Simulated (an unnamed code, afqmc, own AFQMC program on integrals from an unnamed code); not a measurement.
# What PBE and CCSD(T) cost for MnSi

MnSi has 2 atoms, and is taken here with a charge of +1 and with spin multiplicity 3, which need not be its ground state. A run at the CCSD(T)/def2-QZVPP level (170 basis functions) took 5.6 min in the unnamed code, on 1 thread of an Arm Neoverse V1.

Neighbour distances: Mn–Si 2.05 Å. Single points, run with the unnamed code. Settings: unrestricted.

| Method | Basis | Energy (hartree) | Correlation energy (hartree) | Wall time | Hardware | Notes |
| --- | --- | --- | --- | --- | --- | --- |
| PBE | def2-SVP (49 functions) | −1439.50292 | – | 26 s | 1 thread, Arm Neoverse V2 |  |
| B97M-V | def2-SVP (49 functions) | −1439.53422 | – | 46 s | 1 thread, Arm Neoverse V2 |  |
| r²SCAN | def2-SVP (49 functions) | −1439.83626 | – | 33 s | 1 thread, Arm Neoverse V1 |  |
| HF | def2-SVP (49 functions) | −1438.18143 | – | 2.7 s | 1 thread, Arm Neoverse V2 |  |
| B3LYP | def2-SVP (49 functions) | −1439.91762 | – | 18 s | 1 thread, Arm Neoverse V2 |  |
| HSE06 | def2-SVP (49 functions) | −1439.52677 | – | 15 s | 1 thread, Arm Neoverse V2 |  |
| ωB97M-V | def2-SVP (49 functions) | −1439.78171 | – | 47 s | 1 thread, Arm Neoverse V1 |  |
| B2PLYP | def2-SVP (49 functions) | −1439.45855 | – | 13 s | 1 thread, Arm Neoverse V2 | 14 frozen orbitals |
| MP2 | 6-31G (42 functions) | −1438.33864 | −0.06868 | 2.0 s | 1 thread, Arm Neoverse V2 | 14 frozen orbitals |
| RPA@PBE | def2-SVP (49 functions) | −1438.43610 | −0.39499 | 24 s | 1 thread, Arm Neoverse V2 | 14 frozen orbitals |
| CCSD(T) | def2-SVP (49 functions) | −1438.35495 | −0.17352 | 16 s | 1 thread, Arm Neoverse V2 | 14 frozen orbitals; also forces |
| CCSD(T) | def2-QZVPP (170 functions) | −1438.71757 | −0.25404 | 5.6 min | 1 thread, Arm Neoverse V1 | 14 frozen orbitals |

No ratio to PBE/def2-SVP is drawn for the higher levels, because of different hardware or settings or searches for a lower state. ⟨S²⟩ of the unrestricted determinant reaches 4.82, against 2.00 for a pure spin state. The T1 diagnostic reaches 0.097, so coupled cluster is less dependable here than usual.

The geometry is the same as above. Single point, computed with afqmc (an in-house AFQMC program). Settings: def2-SVP (49 functions); unrestricted; 10 correlated electrons; integrals made beforehand. AFQMC/HF (phaseless, with the HF trial state; statistical error 1.88 millihartree) result: energy −1438.37015 hartree.

The CCSD(T)/def2-QZVPP run was launched with `dft run in.yaml --threads 1 --pin off --events-out ev --progress --plain --max-ram 1843MiB`.

Times are wall-clock times, each measured once on a host shared with other jobs, which makes it rough. The times of the unnamed code are those of a development build of December 2026. Unless noted, its times include a search for a lower state from other starts. Results belong to these settings; their convergence is not shown here.
